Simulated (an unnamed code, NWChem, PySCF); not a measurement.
# BH2O2Cl at 15 levels of theory: results, times and hardware

BH2O2Cl has 6 atoms, and is taken here as neutral and with spin multiplicity 1. A run at the CCSD(T)/def2-TZVPP level (163 basis functions) finished in PySCF, on 2 threads of an AMD EPYC (Zen 3).

Neighbour distances: B–Cl 1.77 Å, B–O 1.35 to 1.36 Å, O–H 0.96 Å. Single points, run with the unnamed code. Each run used 2 threads of an Intel Xeon 6975P-C (Granite Rapids).

| Method | Basis | Energy (hartree) | Correlation energy (hartree) | HOMO–LUMO gap (eV) | Wall time | Notes |
| --- | --- | --- | --- | --- | --- | --- |
| LDA | def2-TZVPP | −634.11237 | – | – | 0.55 s |  |
| PBE-D4 | def2-TZVPP | −636.56698 | – | – | 0.85 s |  |
| B97M-V | def2-TZVPP | −636.79729 | – | – | 3.5 s |  |
| r²SCAN-D4 | def2-TZVPP | −636.83322 | – | – | 1.5 s |  |
| HF | STO-3G (26 functions) | −627.94972 | – | – | 0.10 s |  |
| B3LYP-D4 | def2-TZVPP | −636.97630 | – | – | 1.2 s |  |
| PBE0-D4 | def2-TZVPP | −636.60841 | – | 9.67 | 1.1 s |  |
| ωB97M-V | def2-TZVPP | −636.87785 | – | – | 3.3 s |  |
| B2PLYP | def2-TZVPP | −636.70367 | – | – | 2.0 s | 8 frozen orbitals |
| MP2 | def2-QZVPP | −636.17843 | −0.82732 | – | 6.5 s | 8 frozen orbitals |
| RPA@PBE | def2-TZVPP | −636.47061 | −1.18436 | – | 2.3 s | 8 frozen orbitals |
| CCSD(T) | def2-TZVPP | −636.14328 | −0.81322 | – | 10 s | 8 frozen orbitals |

With matching settings and hardware, B2PLYP/def2-TZVPP took about 0.57 times as long as B97M-V/def2-TZVPP, RPA@PBE/def2-TZVPP about 0.65 times and CCSD(T)/def2-TZVPP about 2.9 times. A ratio under one can come from fewer iterations or a quieter host. No ratio to B97M-V/def2-TZVPP is drawn for MP2/def2-QZVPP, since the runs differ in settings.

Another geometry was used too. Neighbour distances: B–Cl 1.77 Å, B–O 1.36 Å, O–H 0.96 Å. Single points, run with the unnamed code.

| Method | Basis | Energy (hartree) | Dipole (D) | Wall time | Hardware | Notes |
| --- | --- | --- | --- | --- | --- | --- |
| PBE-D4 | def2-TZVPP | −636.55991 | 3.81 | 1.5 s | 2 threads, AMD EPYC 7R13 (Zen 3) | also forces |
| PBE0-D4 | def2-QZVPP | −636.62496 | 3.89 | 13 s | 1 × NVIDIA H100 + 2 threads, AMD EPYC 7R13 (Zen 3) | also forces |
| MP2 | def2-QZVPP | −636.17141 | – | 9.3 s | 1 × NVIDIA H100 + 2 threads, AMD EPYC 7R13 (Zen 3) |  |
| CCSD(T) | def2-TZVPP | −636.13622 | – | 10 s | 1 × NVIDIA H100 + 2 threads, AMD EPYC 7R13 (Zen 3) |  |

No ratio to PBE-D4/def2-TZVPP is drawn for PBE0-D4/def2-QZVPP, MP2/def2-QZVPP or CCSD(T)/def2-TZVPP, since the runs differ in hardware and settings.

Neighbour distances: B–Cl 1.77 Å, B–O 1.36 Å, O–H 0.96 Å. Single points, computed with PySCF 2.14.0. Settings: def2-TZVPP (163 functions); density fitting. Hardware for each run: 2 threads of an AMD EPYC (Zen 3).

| Method | Energy (hartree) | Correlation energy (hartree) | HOMO–LUMO gap (eV) | Dipole (D) | Notes |
| --- | --- | --- | --- | --- | --- |
| PBE-D4 | −636.55997 | – | 6.46 | 3.81 |  |
| r²SCAN-D4 | −636.82597 | – | 7.56 | 3.91 |  |
| PBE0-D4 | −636.60117 | – | 8.80 | 3.91 |  |
| B2PLYP | −636.69656 | – | – | – | 8 frozen orbitals |
| CCSD(T) | −636.13696 | −0.81436 | – | – | 8 frozen orbitals |

Neighbour distances: B–Cl 1.77 Å, B–O 1.35 to 1.36 Å, O–H 0.96 Å. Single points, run with NWChem 7.3.0. Each run used 1 thread of an Intel Xeon 6975P-C (Granite Rapids).

| Method | Basis | Energy (hartree) |
| --- | --- | --- |
| BLYP-D2 | 6-311+G** | −636.89133 |
| TPSS-D3(BJ) | 6-31+G* | −636.87226 |
| M06-2X-D3(0) | 6-31+G* | −636.75021 |

No ratio to BLYP-D2/6-311+G** is drawn for TPSS-D3(BJ)/6-31+G* or M06-2X-D3(0)/6-31+G*, since the runs differ in settings.

The CCSD(T)/def2-TZVPP (PySCF) run was launched with `python input.py`.

Times are wall-clock times, each measured once on a host shared with other jobs, which makes it rough. Other jobs may have used the GPU too. The unnamed code was a development build of December 2026, and later builds may differ in speed. Unless noted, its times include a search for a lower state from other starts. The results hold for the settings shown, and need not be converged.
